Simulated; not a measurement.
# What PBE and CCSD(T) cost for CH4O2SeSi

CH4O2SeSi (SMILES OC(=[Se])O[SiH3]) has 9 atoms, and is taken here as neutral and with spin multiplicity 1. A run at the CCSD(T)/def2-TZVPP level (239 basis functions) needed 3.0 min, on 4 threads of an Arm Neoverse V2.

Neighbour distances include: C–Se 1.80 Å, Si–O 1.70 Å, C–O 1.30 to 1.32 Å, Si–H 1.48 Å. Single points, computed with an electronic-structure code. Each one ran with 4 threads of an Arm Neoverse V2.

| Method | Basis | Energy (hartree) | Correlation energy (hartree) | HOMO–LUMO gap (eV) | Dipole (D) | Wall time | Notes |
| --- | --- | --- | --- | --- | --- | --- | --- |
| PBE-D4 | def2-TZVPP (239 functions) | −2881.42293 | – | 3.39 | 0.86 | 2.1 s | also forces |
| r²SCAN-D4 | def2-TZVPP (239 functions) | −2882.00256 | – | 3.78 | 0.97 | 4.4 s | also forces |
| B3LYP-D4 | def2-TZVPP (239 functions) | −2882.20148 | – | 4.97 | 0.82 | 3.9 s | also forces |
| PBE0-D4 | def2-TZVPP (239 functions) | −2881.52429 | – | 5.43 | – | 2.8 s |  |
| ωB97X-V | def2-TZVPP (239 functions) | −2881.79946 | – | 9.87 | – | 7.0 s |  |
| B2PLYP | def2-TZVPP (239 functions) | −2881.50295 | – | – | – | 5.5 s | 17 frozen orbitals |
| MP2 | def2-QZVPP (450 functions) | −2880.27096 | −1.37861 | – | – | 21 s | 17 frozen orbitals |
| CCSD(T) | def2-TZVPP (239 functions) | −2879.90969 | −1.08255 | – | – | 3.0 min | 17 frozen orbitals |

On like hardware and at like settings, r²SCAN-D4/def2-TZVPP took about 2.1 times as long as PBE-D4/def2-TZVPP, and B3LYP-D4/def2-TZVPP about 1.8 times. No ratio to PBE-D4/def2-TZVPP is drawn for the other higher levels, since the runs differ in settings.

The CCSD(T)/def2-TZVPP run was launched with `dft run in.yaml --threads 4 --pin off --events-out ev --progress --plain --max-ram 10444MiB`.

Each time is the wall time of a single run on a shared host, where other jobs can slow it. The times of the program are those of a development build of December 2026. Unless noted, its times include a search for a lower state from other starts. The results hold for the settings shown, and need not be converged.
